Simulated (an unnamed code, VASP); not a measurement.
# InAl7As8: results and run times by method

The system is a periodic cell of composition InAl7As8. A run at the r²SCAN level (64 atoms, 1×1×1 shifted k mesh) finished in 8.9 s in the unnamed code, on one NVIDIA H100 GPU and 4 threads of an AMD EPYC 7R13 (Zen 3).

Cell: 64 atoms, space group Cm, edges of 11.445 Å, angles of 90°, 23.42 Å³ per atom. Single point with forces, populations and analysis of states, run with the unnamed code. Settings: plane waves to 500 eV with PAW; a 1×1×1 shifted k mesh; no spin polarisation; symmetry off. r²SCAN took 8.9 s on one NVIDIA H100 GPU and 4 threads of an AMD EPYC 7R13 (Zen 3). Result: gap 2.37 eV, largest force 0.054 eV/Å.

The cell is the same as above. Single point with forces and stress, run with VASP 6.6.1. Settings: plane waves to 520 eV with PAW (Al, As, In_d); a 1×1×1 shifted k mesh; no spin polarisation; symmetry off. PBEsol result: gap 1.89 eV, pressure 0.3 GPa, largest force 0.079 eV/Å.

The r²SCAN run was launched with `dft run in.yaml --threads 4 --pin off --max-ram 42750MiB --runs-dir r --events-out ev --progress --plain --backend cuda --devices 0, --max-vram 37GiB`.

Each time is the wall time of a single run on a host shared with other jobs, which makes it rough. Other jobs may have used the GPU too. The times of the unnamed code are those of a development build of December 2026. Gaps are read on the k mesh, which can miss the band edges. The results hold for the settings shown, and need not be converged.
